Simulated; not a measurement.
CH10B2SSi2 at 2 levels of theory: results, times and hardware

CH10B2SSi2 (SMILES B[SiH](BS)[SiH2]C) has 16 atoms, and is taken here as neutral and with spin multiplicity 1. A geometry optimisation at the B3LYP/STO-3G level (52 basis functions) needed 76 s, on 1 thread of an Arm Neoverse V1.

Neighbour distances at the start include: Si–Si 2.22 Å, B–S 1.86 Å, Si–C 1.88 Å, B–Si 1.91 to 1.93 Å. Geometry optimisations, computed with an electronic-structure code. Settings: STO-3G (52 functions).

Method  Energy (hartree)  Dipole (D)  Wall time  Hardware                         Notes
PBE     −1058.14887       1.21        2.3 min    1 thread, AMD EPYC 7R43 (Zen 3)  unrestricted
B3LYP   −1058.83776       1.04        76 s       1 thread, Arm Neoverse V1

No cost ratio is given, since the runs differ in hardware and settings.

The B3LYP run was launched with:
    dft run input.yaml --threads 1 --pin off --max-ram 2048MiB --backend cpu --events-out ev --progress --plain --runs-dir out

Times are wall-clock times, each measured once on a shared host, where other jobs can slow it. The program was a development build of December 2026, and later builds may differ in speed. Unless noted, its times include a search for a lower state from other starts. The results hold for the settings shown, and need not be converged.
